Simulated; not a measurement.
How long does CCSD(T) take for C4H14NO4Ta?

C4H14NO4Ta has 24 atoms, and is taken here as neutral and with spin multiplicity 1. A run at the CCSD(T)/def2-TZVP level (393 basis functions) needed 33 s, on one NVIDIA H100 GPU and 4 threads of an AMD EPYC 7R13 (Zen 3). Every run below took under a minute.

Neighbour distances include: Ta–O 1.91 Å, Ta–N 2.00 Å, C–O 1.38 to 1.39 Å, N–H 1.02 Å. Single points, run with an electronic-structure code. Settings: core potential. Hardware for each run: one NVIDIA H100 GPU and 4 threads of an AMD EPYC 7R13 (Zen 3).

Method     Basis                      Energy (hartree)  Dipole (D)  Wall time  Notes
LDA        def2-TZVPP                 −569.75921        1.58        2.3 s      also forces
PBE-D4     def2-TZVPP                 −573.40588        1.49        2.3 s      also forces
B97M-V     def2-TZVPP                 −573.87105        1.44        3.7 s      also forces
r²SCAN-D4  def2-TZVPP                 −573.72663        1.50        2.8 s      also forces
B3LYP-D4   def2-TZVPP                 −574.02562        1.53        2.4 s      also forces
PBE0-D4    def2-TZVPP                 −573.37630        1.54        2.8 s      also forces
ωB97M-V    def2-TZVPP                 −573.66548        1.52        4.7 s      also forces
B2PLYP     def2-TZVPP                 −573.45483        –           3.3 s
MP2        def2-TZVPP                 −572.59763        –           2.4 s
CCSD(T)    def2-TZVP (393 functions)  −572.64181        –           33 s

No ratio to PBE-D4/def2-TZVPP is drawn for the higher levels, because of different settings or a GPU on a shared host.

Each time is the wall time of a single run on a shared host, where other jobs can slow it. Other jobs may have used the GPU too. The program was a development build of December 2026, and later builds may differ in speed. Unless noted, its times include a search for a lower state from other starts. The results hold for the settings shown, and need not be converged.
